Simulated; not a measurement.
How long does MP2 take for GeSiH7?

GeSiH7 has 9 atoms, and is taken here as neutral and with spin multiplicity 2. A run at the MP2/def2-QZVPP level (369 basis functions) finished in 15 s, on 4 threads of an Intel Xeon Platinum 8259CL (Cascade Lake). Every run below took under a minute.

Neighbour distances: Ge–H 1.53 Å, Si–H 1.44 to 1.49 Å. No bond of normal length joins GeH3 and SiH4, which come within 1.95 Å. The geometry need not be a minimum. Single points, run with an electronic-structure code. Settings: cc-pVDZ (80 functions).

Method         Energy (hartree)  Correlation energy (hartree)  Wall time  Hardware                                            Notes
LDA            −2366.15275       –                             1.2 s      1 thread, AMD EPYC 7R13 (Zen 3)                     unrestricted
PBE            −2370.07641       –                             2.3 s      1 thread, AMD EPYC 7R13 (Zen 3)                     unrestricted
r²SCAN         −2370.52122       –                             5.5 s      1 thread, AMD EPYC 7R13 (Zen 3)                     unrestricted
HF             −2368.23966       –                             1.5 s      1 thread, AMD EPYC 7R13 (Zen 3)                     unrestricted
B3LYP          −2370.64186       –                             3.3 s      1 thread, AMD EPYC 7R13 (Zen 3)                     unrestricted
PBE0           −2370.17160       –                             3.2 s      1 thread, AMD EPYC 7R13 (Zen 3)                     unrestricted
ωB97M-V        −2370.38962       –                             12 s       1 thread, AMD EPYC 7R13 (Zen 3)                     unrestricted
B2PLYP         −2369.99856       –                             3.5 s      1 thread, AMD EPYC 7R13 (Zen 3)                     19 frozen orbitals; unrestricted
RPA@PBE        −2368.67680       −0.47331                      3.2 s      1 thread, AMD EPYC 7R13 (Zen 3)                     19 frozen orbitals; unrestricted
MRCISD+Q(9,9)  −2368.51830       –                             19 s       1 × NVIDIA H100 + 2 threads, AMD EPYC 7R13 (Zen 3)  frozen core; restricted open-shell
CCSD(T)        −2368.51899       −0.27934                      4.1 s      1 thread, AMD EPYC 7R13 (Zen 3)                     19 frozen orbitals; unrestricted
CCSDT(Q)       −2368.52042       −0.28075                      15 s       1 × NVIDIA H100 + 2 threads, AMD EPYC 7R13 (Zen 3)  19 frozen orbitals; unrestricted

No ratio to PBE is drawn for the higher levels, because of different hardware or settings or searches for a lower state. CCSDT(Q) lies 1.43 millihartree below CCSD(T).

Another geometry was used too. Neighbour distances: Ge–H 1.53 to 1.54 Å, Si–H 1.49 Å. No bond of normal length joins GeH4 and SiH3, which come within 3.20 Å. The geometry need not be a minimum. Single points, computed with an electronic-structure code. Settings: unrestricted. Hardware for each run: 4 threads of an Intel Xeon Platinum 8259CL (Cascade Lake).

Method  Basis                       Energy (hartree)  Correlation energy (hartree)  Wall time  Notes
PBE-D4  def2-TZVPP (188 functions)  −2370.13973       –                             2.2 s
MP2     def2-QZVPP (369 functions)  −2369.03584       −0.66992                      15 s       14 frozen orbitals

No ratio is drawn from the two times, since the runs differ in settings.

The MP2/def2-QZVPP run was launched with:
    dft run in.yaml --threads 4 --pin off --events-out ev --progress --plain --max-ram 9574MiB

Each time is the wall time of a single run on a shared host, where other jobs can slow it. Other jobs may have used the GPU too. The program was a development build of December 2026, and later builds may differ in speed. Unless noted, its times include a search for a lower state from other starts. Results belong to these settings; their convergence is not shown here.
